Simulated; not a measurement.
# The cost of calculations on C3H7BO

C3H7BO has 12 atoms, and is taken here with a charge of +1 and with spin multiplicity 2. A run at the r²SCANh-D3(BJ)-ATM/def2-TZVPP level (253 basis functions) finished in 48 s, on 4 threads of an Arm Neoverse V1. Every run below took under a minute.

Neighbour distances include: C–O 1.24 Å, B–O 1.75 Å, C–C 1.47 to 1.52 Å, B–C 1.52 Å. Single point with forces, run with an electronic-structure code. Settings: def2-SVPD (159 functions); unrestricted. B3LYP5 took 5.5 s on 4 threads of an Arm Neoverse V1. Result: energy −217.91305 hartree.

Another geometry was used too. Neighbour distances include: C–O 1.32 Å, B–O 1.81 Å, C–C 1.50 to 1.51 Å, B–C 1.58 Å. The geometry need not be a minimum. Single point with forces, run with an electronic-structure code. Settings: def2-TZVPP (253 functions); unrestricted. r²SCANh-D3(BJ)-ATM took 48 s on 4 threads of an Arm Neoverse V1. Result: energy −218.13302 hartree.

The r²SCANh-D3(BJ)-ATM/def2-TZVPP run was launched with `dft run in.yaml --threads 4 --pin off --events-out ev --progress --plain --max-ram 10444MiB`.

Times are wall-clock times, each measured once on a shared host, where other jobs can slow it. The program was a development build of December 2026, and later builds may differ in speed. Unless noted, its times include a search for a lower state from other starts. The results hold for the settings shown, and need not be converged.
